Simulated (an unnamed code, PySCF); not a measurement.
# Timings for ScN2H4F: PBE and more

ScN2H4F (SMILES [NH2][Sc]([NH2])[F]) has 8 atoms, and is taken here as neutral and with spin multiplicity 1. A run at the CCSD(T)/3-21G level (62 basis functions) finished in PySCF, on 1 thread of an Intel Xeon at 2.7 GHz.

Neighbour distances: Sc–F 1.86 Å, Sc–N 1.98 Å, N–H 1.01 Å. Single points, computed with the unnamed code. Each run used 1 thread of an AMD EPYC 9R45 (Zen 5).

| Method | Basis | Energy (hartree) | Correlation energy (hartree) | HOMO–LUMO gap (eV) | Dipole (D) | Wall time | Notes |
| --- | --- | --- | --- | --- | --- | --- | --- |
| PBE | def2-SVP (93 functions) | −971.90797 | – | 3.28 | 2.11 | 4.2 s | also forces |
| HF | def2-SVP (93 functions) | −970.32884 | – | 11.21 | 2.27 | 2.3 s | also forces |
| B3LYP | 6-31G* (89 functions) | −972.57592 | – | 4.88 | 2.11 | 5.1 s | also forces |
| PBE0 | def2-SVP (93 functions) | −971.94212 | – | 5.53 | 2.23 | 5.1 s | also forces |
| SC-NEVPT2(6,4) | ANO-RCC-VDZ (62 functions) | −974.91831 | – | – | – | 8.4 s | low accuracy setting |
| CCSDT | STO-3G (37 functions) | −960.43675 | −0.22851 | – | – | 4.8 s | 12 frozen orbitals; also forces |

At the same numerical settings on the same kind of machine, PBE0/def2-SVP took about 2.2 times as long as HF/def2-SVP. No ratio to HF/def2-SVP is drawn for B3LYP/6-31G*, SC-NEVPT2(6,4)/ANO-RCC-VDZ or CCSDT/STO-3G, since the runs differ in settings.

The geometry is the same as above. Single points, run with PySCF 2.14.0. Each run used 1 thread of an Intel Xeon at 2.7 GHz.

| Method | Basis | Energy (hartree) | Correlation energy (hartree) | HOMO–LUMO gap (eV) | Dipole (D) | Notes |
| --- | --- | --- | --- | --- | --- | --- |
| PBE | def2-SVP (93 functions) | −971.90797 | – | 3.28 | 2.11 | also forces |
| r²SCAN | 6-31G* (84 functions) | −972.41501 | – | 3.93 | 2.12 | also forces |
| HF | def2-SVP (93 functions) | −970.32884 | – | 11.21 | 2.27 | also forces |
| PBE0 | def2-SVP (93 functions) | −971.94212 | – | 5.53 | 2.23 | also forces |
| CCSD(T) | 3-21G (62 functions) | −966.28587 | −0.55296 | – | – | 8 frozen orbitals |

The CCSD(T)/3-21G run was launched with `OMP_NUM_THREADS=1 python job.py`.

Times are wall-clock times, each measured once on a shared host, where other jobs can slow it. The unnamed code was a development build of December 2026, and later builds may differ in speed. Unless noted, its times include a search for a lower state from other starts. The results hold for the settings shown, and need not be converged.
